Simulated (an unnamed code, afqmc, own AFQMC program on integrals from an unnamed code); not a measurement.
WN2: results and run times by method

WN2 has 3 atoms, and is taken here with a charge of +1 and with spin multiplicity 6, which need not be its ground state. A run at the CCSD(T)/def2-QZVPP level (195 basis functions) took 69 s in the unnamed code, on one NVIDIA H100 GPU and 1 thread of an AMD EPYC 7R13 (Zen 3).

Neighbour distances: W–N 1.66 to 2.04 Å. Single points, run with the unnamed code. Settings: core potential.

Method    Basis                       Energy (hartree)  Correlation energy (hartree)  Wall time  Hardware                                           Notes
PBE       def2-TZVP (102 functions)   −175.99470        –                             17 s       1 thread, AMD EPYC 7R13 (Zen 3)                    unrestricted
r²SCAN    def2-TZVP (102 functions)   −176.05796        –                             33 s       1 thread, AMD EPYC 7R13 (Zen 3)                    unrestricted
B3LYP     def2-TZVP (102 functions)   −176.08457        –                             6.5 s      1 thread, AMD EPYC 7R13 (Zen 3)                    unrestricted
PBE0      def2-TZVP (102 functions)   −175.93046        –                             5.5 s      1 thread, AMD EPYC 7R13 (Zen 3)                    unrestricted
ωB97M-V   def2-TZVP (102 functions)   −175.93624        –                             23 s       1 thread, AMD EPYC 7R13 (Zen 3)                    unrestricted
B2PLYP    def2-TZVP (102 functions)   −175.80473        –                             15 s       1 thread, AMD EPYC 7R13 (Zen 3)                    6 frozen orbitals; unrestricted
CCSD(T)   def2-TZVPP (118 functions)  −175.38424        −0.48947                      38 s       1 × NVIDIA H100 + 1 thread, AMD EPYC 7R13 (Zen 3)  6 frozen orbitals; unrestricted
CCSD(T)   def2-QZVPP (195 functions)  −175.41467        −0.51441                      69 s       1 × NVIDIA H100 + 1 thread, AMD EPYC 7R13 (Zen 3)  6 frozen orbitals; unrestricted
CCSDT(Q)  def2-SVP (60 functions)     −175.15239        −0.43582                      65 s       1 × NVIDIA H100 + 1 thread, AMD EPYC 7R13 (Zen 3)  6 frozen orbitals; restricted open-shell

No ratio to PBE/def2-TZVP is drawn for the higher levels, because of different hardware or settings or searches for a lower state. ⟨S²⟩ of the unrestricted determinant reaches 9.51, against 8.75 for a pure spin state. The T1 diagnostic reaches 0.095, so coupled cluster is less dependable here than usual.

The geometry is the same as above. Single point, run with afqmc (an in-house AFQMC program). Settings: def2-SVP (60 functions); unrestricted; 15 correlated electrons; integrals made beforehand. AFQMC/CISD (phaseless, with the CISD trial state; statistical error 0.62 millihartree) result: energy −175.15120 hartree.

Another geometry was used too. Neighbour distances: W–N 1.85 Å. Single points, run with the unnamed code. Settings: def2-SVP (60 functions); unrestricted; core potential. Hardware for each run: 1 thread of an AMD EPYC 7R13 (Zen 3).

Method   Energy (hartree)  Correlation energy (hartree)  Wall time  Notes
PBE      −175.83208        –                             20 s
HF       −174.69417        –                             7.0 s
RPA@PBE  −175.28084        −0.70941                      18 s       6 frozen orbitals

No ratio to PBE is drawn for RPA@PBE, because of searches for a lower state. ⟨S²⟩ of the unrestricted determinant reaches 9.70, against 8.75 for a pure spin state.

The CCSD(T)/def2-QZVPP run was launched with:
    dft run in.yaml --threads 1 --pin off --events-out ev --progress --plain --max-ram 16896MiB --backend cuda --devices 0, --max-vram 18GiB

Each time is the wall time of a single run on a shared host, where other jobs can slow it. Other jobs may have used the GPU too. The times of the unnamed code are those of a development build of December 2026. Unless noted, its times include a search for a lower state from other starts. The results hold for the settings shown, and need not be converged.
